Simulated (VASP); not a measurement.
# The cost of calculations on Nb3Tc

The system is a crystal of composition Nb3Tc. A run at the r²SCAN level (4 atoms, 6×6×6 k mesh) needed 84 s in VASP, with 1 MPI rank on an Intel Xeon.

Starting cell: 4 atoms, space group Pm-3m, edges of 4.105 Å, angles of 90°, 17.29 Å³ per atom. Relaxations of cell and atoms, run with VASP 6.6.1. Settings: plane waves to 500 eV with PAW (Nb_sv, Tc_pv); a 6×6×6 k mesh; no spin polarisation. Hardware for each run: 1 MPI rank on an AMD EPYC (Zen 5).
- LDA: 92 s; relaxed volume 16.59 Å³/atom, no gap
- PBEsol: 78 s; relaxed volume 16.93 Å³/atom, no gap

No ratio is drawn from the two times, since the runs differ in settings.

Another cell: 4 atoms, space group Pm-3m, edges of 4.117 Å, angles of 90°, 17.45 Å³ per atom. Single point with fields on a grid, run with VASP 6.6.1. Settings: plane waves to 550 eV with PAW (Nb_sv, Tc_pv); a 6×6×6 k mesh; no spin polarisation. r²SCAN took 84 s with 1 MPI rank on an Intel Xeon. Result: no gap, pressure −0.1 GPa.

The time of r²SCAN includes a first step with PBE, which took 24 s.

Each step of the r²SCAN run was launched with `mpirun -np 1 vasp_std > vasp.out`.

Times are wall-clock times, each measured once on a host shared with other jobs, which makes it rough. The results hold for the settings shown, and need not be converged.
